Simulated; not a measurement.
The cost of calculations on C5H9GeN

C5H9GeN (SMILES [GeH3][CH2]C1C=CC=N1) has 16 atoms, and is taken here as neutral and with spin multiplicity 1. A run at the r²SCAN-D4/def2-SVP level (161 basis functions) needed 2.8 s, on 4 threads of an Arm Neoverse V1.

Neighbour distances include: Ge–C 1.98 Å, C–N 1.28 to 1.44 Å, C–C 1.34 to 1.53 Å, Ge–H 1.49 to 1.51 Å. Single points, computed with an electronic-structure code. Hardware for each run: 4 threads of an Arm Neoverse V1.

Method     Basis                     Energy (hartree)  Wall time  Notes
r²SCAN-D4  def2-SVP (161 functions)  −2327.05286       2.8 s      no search from other starts
HF         STO-3G (57 functions)     −2297.73084       0.32 s

No cost ratio is given, since the runs differ in settings.

The r²SCAN-D4/def2-SVP run was launched with:
    dft run input.yaml --threads 4 --pin off --max-ram 7830MiB --events-out events.jsonl --progress --plain --runs-dir runs

Each time is the wall time of a single run on a host shared with other jobs, which makes it rough. The times of the program are those of a development build of December 2026. Unless noted, its times include a search for a lower state from other starts. The results hold for the settings shown, and need not be converged.
